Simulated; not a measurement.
# What PBE and PBE0 cost for CO2Pd

CO2Pd (SMILES O=[C]([O-])[Pd]) has 4 atoms, and is taken here with a charge of −1 and with spin multiplicity 2. A run at the PBE0-D4/def2-SVPD level (100 basis functions) needed 1.5 s, on 4 threads of an AMD EPYC 9R14 (Zen 4). Every run below took under a minute.

Neighbour distances: Pd–C 1.96 Å, C–O 1.22 Å. Single points, computed with an electronic-structure code. Settings: unrestricted; core potential. Each one ran with 4 threads of an AMD EPYC 9R14 (Zen 4).

| Method | Basis | Energy (hartree) | Wall time | Notes |
| --- | --- | --- | --- | --- |
| LDA | def2-TZVPPD | −315.00953 | 5.9 s |  |
| PBE-D4 | def2-TZVPPD | −316.45439 | 9.6 s |  |
| r²SCAN-D4 | def2-TZVPPD | −316.56878 | 15 s |  |
| B3LYP-D4 | def2-TZVPPD | −316.66254 | 2.9 s |  |
| PBE0-D4 | def2-SVPD (100 functions) | −316.15413 | 1.5 s |  |
| ωB97M-V | def2-TZVPPD | −316.47062 | 12 s |  |
| B2PLYP | def2-TZVPPD | −316.39880 | 7.1 s | 3 frozen orbitals |

No ratio to PBE-D4/def2-TZVPPD is drawn for the higher levels, because of different settings or searches for a lower state.

The PBE0-D4/def2-SVPD run was launched with `dft run input.yaml --threads 4 --pin off --max-ram 10240MiB --backend cpu --events-out ev --progress --plain --runs-dir out`.

Times are wall-clock times, each measured once on a shared host, where other jobs can slow it. The program was a development build of December 2026, and later builds may differ in speed. Unless noted, its times include a search for a lower state from other starts. The results hold for the settings shown, and need not be converged.
